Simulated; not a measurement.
# How long does r²SCAN take for BGeSiH5?

BGeSiH5 (SMILES [SiH][BH][GeH3]) has 8 atoms, and is taken here as neutral and with spin multiplicity 1. A run at the r²SCAN-D4/def2-SVP level (89 basis functions) took 1.4 s, on 2 threads of an Arm Neoverse V2. Every run below took under ten seconds.

Neighbour distances include: B–Ge 2.01 Å, B–Si 1.83 Å, Ge–H 1.51 to 1.52 Å, Si–H 1.47 Å. Single points, run with an electronic-structure code. Each run used 2 threads of an Arm Neoverse V2.

| Method | Basis | Energy (hartree) | Wall time | Notes |
| --- | --- | --- | --- | --- |
| r²SCAN-D4 | def2-SVP (89 functions) | −2393.79747 | 1.4 s | no search from other starts |
| HF | STO-3G (37 functions) | −2364.49435 | 0.16 s |  |

No ratio is drawn from the two times, since the runs differ in settings.

The r²SCAN-D4/def2-SVP run was launched with `dft run input.yaml --threads 2 --pin off --max-ram 4350MiB --events-out events.jsonl --progress --plain --runs-dir runs`.

Times are wall-clock times, each measured once on a shared host, where other jobs can slow it. The times of the program are those of a development build of December 2026. Unless noted, its times include a search for a lower state from other starts. The results hold for the settings shown, and need not be converged.
